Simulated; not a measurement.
# What PBE and CCSD(T) cost for Li4S

Li4S has 5 atoms, and is taken here as neutral and with spin multiplicity 3, which need not be its ground state. A run at the CCSD(T)/def2-TZVPP level (118 basis functions) took 12 s, on 4 threads of an Arm Neoverse V2, building on an earlier run.

Neighbour distances: Li–S 2.23 Å, Li–Li 2.73 to 2.74 Å. Single points, computed with an electronic-structure code. Settings: unrestricted; started from an earlier run. Each one ran with 4 threads of an Arm Neoverse V2.

| Method | Basis | Energy (hartree) | Correlation energy (hartree) | Wall time | Notes |
| --- | --- | --- | --- | --- | --- |
| PBE-D4 | def2-TZVP (93 functions) | −428.11547 | – | 0.95 s | no search from other starts |
| revPBE-D4 | def2-TZVP (93 functions) | −428.30596 | – | 0.95 s | no search from other starts |
| r²SCAN-D4 | def2-TZVP (93 functions) | −428.33175 | – | 2.3 s | no search from other starts |
| BHLYP-D4 | def2-TZVP (93 functions) | −428.37352 | – | 1.1 s | no search from other starts |
| PBE0-D4 | def2-TZVP (93 functions) | −428.16576 | – | 1.4 s |  |
| r²SCAN0-D4 | def2-TZVP (93 functions) | −428.32585 | – | 2.3 s | no search from other starts |
| PBE-QIDH | def2-TZVP (93 functions) | −428.08831 | – | 1.4 s | 5 frozen orbitals; no search from other starts |
| MP2 | def2-TZVP (93 functions) | −427.77950 | −0.32138 | 0.40 s | 5 frozen orbitals; no search from other starts |
| RPA@PBE | def2-TZVP (93 functions) | −428.05609 | −0.62020 | 1.4 s | 5 frozen orbitals; no search from other starts |
| CCSD(T) | def2-TZVPP (118 functions) | −427.83339 | −0.37357 | 12 s | 5 frozen orbitals; no search from other starts |

No ratio to PBE-D4/def2-TZVP is drawn for the higher levels, because of different settings or a start from an earlier run.

The CCSD(T)/def2-TZVPP run was launched with `dft run in.yaml --threads 4 --pin off --events-out ev --progress --plain --max-ram 3916MiB`.

Times are wall-clock times, each measured once on a shared host, where other jobs can slow it. The times of the program are those of a development build of December 2026. Unless noted, its times include a search for a lower state from other starts. Results belong to these settings; their convergence is not shown here.
